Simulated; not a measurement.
# The cost of calculations on CH3NaO2

CH3NaO2 has 7 atoms, and is taken here as neutral and with spin multiplicity 1. A run at the CCSD(T)/def2-TZVP level (143 basis functions) finished in 45 s, on 1 thread of an Intel Xeon Platinum 8488C (Sapphire Rapids). Every run below took under a minute.

Neighbour distances include: Na–O 2.32 Å, C–O 1.20 to 1.33 Å, Na–H 1.93 Å, O–H 0.97 Å. Single points, computed with an electronic-structure code. Each one ran with 1 thread of an Intel Xeon Platinum 8488C (Sapphire Rapids).

| Method | Basis | Energy (hartree) | Correlation energy (hartree) | HOMO–LUMO gap (eV) | Dipole (D) | Wall time | Notes |
| --- | --- | --- | --- | --- | --- | --- | --- |
| PBE0 | def2-TZVPD (179 functions) | −352.39561 | – | 2.61 | 11.78 | 5.7 s | also forces |
| CCSD(T) | def2-TZVP (143 functions) | −352.10111 | −0.85317 | – | – | 45 s | 4 frozen orbitals |

No ratio is drawn from the two times, since the runs differ in settings.

The CCSD(T)/def2-TZVP run was launched with `dft run input.yaml --threads 1 --pin off --max-ram 2610MiB --events-out events.jsonl --progress --plain --runs-dir runs`.

Times are wall-clock times, each measured once on a host shared with other jobs, which makes it rough. The times of the program are those of a development build of December 2026. Unless noted, its times include a search for a lower state from other starts. The results hold for the settings shown, and need not be converged.
